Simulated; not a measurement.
What PBE and PBE-QIDH cost for C10H24Cu2N6

C10H24Cu2N6 has 42 atoms, and is taken here with a charge of +1 and with spin multiplicity 2. A run at the PBE-QIDH/def2-TZVP level (730 basis functions) finished in 16 s, on one NVIDIA H100 GPU and 2 threads of an AMD EPYC 7R13 (Zen 3), building on an earlier run. Every run below took under a minute.

Neighbour distances: Cu–Cu 2.39 Å, Cu–N 1.88 Å, C–N 1.34 to 1.45 Å, C–H 1.10 to 1.11 Å. Single points, run with an electronic-structure code. Settings: def2-TZVP (730 functions); unrestricted; no search from other starts; density fitting. Each one ran with one NVIDIA H100 GPU and 2 threads of an AMD EPYC 7R13 (Zen 3).

Method    Energy (hartree)  Wall time  Notes
PBE-D4    −4003.85454       14 s       started from an earlier run
PBE0-D4   −4003.88763       13 s
PBE-QIDH  −4003.13281       16 s       34 frozen orbitals; started from an earlier run

No ratio to PBE-D4 is drawn for PBE0-D4 or PBE-QIDH, because of different settings or a start from an earlier run. ⟨S²⟩ of the unrestricted determinant reaches 0.94, against 0.75 for a pure spin state.

The PBE-QIDH run was launched with:
    dft run in.yaml --threads 2 --pin off --events-out ev --progress --plain --max-ram 31744MiB --backend cuda --devices 0, --max-vram 18GiB

Times are wall-clock times, each measured once on a shared host, where other jobs can slow it. Other jobs may have used the GPU too. The program was a development build of December 2026, and later builds may differ in speed. Results belong to these settings; their convergence is not shown here.
